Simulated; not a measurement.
# The cost of calculations on CH6S2SeSi

CH6S2SeSi (SMILES C[Se]S[SiH2]S) has 11 atoms, and is taken here as neutral and with spin multiplicity 1. A run at the r²SCAN-D4/def2-SVP level (130 basis functions) took 2.9 s, on 2 threads of an Arm Neoverse V2. Every run below took under ten seconds.

Neighbour distances include: Se–S 2.19 Å, C–Se 1.96 Å, Si–S 2.15 to 2.17 Å, S–H 1.33 Å. Single points, computed with an electronic-structure code. Each one ran with 2 threads of an Arm Neoverse V2.
- r²SCAN-D4 (def2-SVP, 130 functions; no search from other starts): 2.9 s; energy −3528.43414 hartree
- HF (STO-3G, 56 functions): 0.32 s; energy −3486.47010 hartree

No ratio is drawn from the two times, since the runs differ in settings.

The r²SCAN-D4/def2-SVP run was launched with `dft run input.yaml --threads 2 --pin off --max-ram 4350MiB --events-out events.jsonl --progress --plain --runs-dir runs`.

Each time is the wall time of a single run on a shared host, where other jobs can slow it. The program was a development build of December 2026, and later builds may differ in speed. Unless noted, its times include a search for a lower state from other starts. The results hold for the settings shown, and need not be converged.
